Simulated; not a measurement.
What HF and r²SCAN cost for C5H5NO

C5H5NO (SMILES N=CC1=C(O)C=C1) has 12 atoms, and is taken here as neutral and with spin multiplicity 1. A run at the r²SCAN-D4/def2-SVP level (123 basis functions) finished in 2.6 s, on 2 threads of an Arm Neoverse V1. Every run below took under ten seconds.

Neighbour distances include: C–O 1.33 Å, C–N 1.27 Å, C–C 1.33 to 1.55 Å, O–H 0.97 Å. Single points, computed with an electronic-structure code. Each run used 2 threads of an Arm Neoverse V1.

Method     Basis                     Energy (hartree)  HOMO–LUMO gap (eV)  Wall time  Notes
r²SCAN-D4  def2-SVP (123 functions)  −322.93667        1.55                2.6 s      no search from other starts
HF         STO-3G (40 functions)     −317.29167        –                   0.20 s

No cost ratio is given, since the runs differ in settings.

The r²SCAN-D4/def2-SVP run was launched with:
    dft run input.yaml --threads 2 --pin off --max-ram 5220MiB --events-out events.jsonl --progress --plain --runs-dir runs

Each time is the wall time of a single run on a host shared with other jobs, which makes it rough. The times of the program are those of a development build of December 2026. Unless noted, its times include a search for a lower state from other starts. The results hold for the settings shown, and need not be converged.
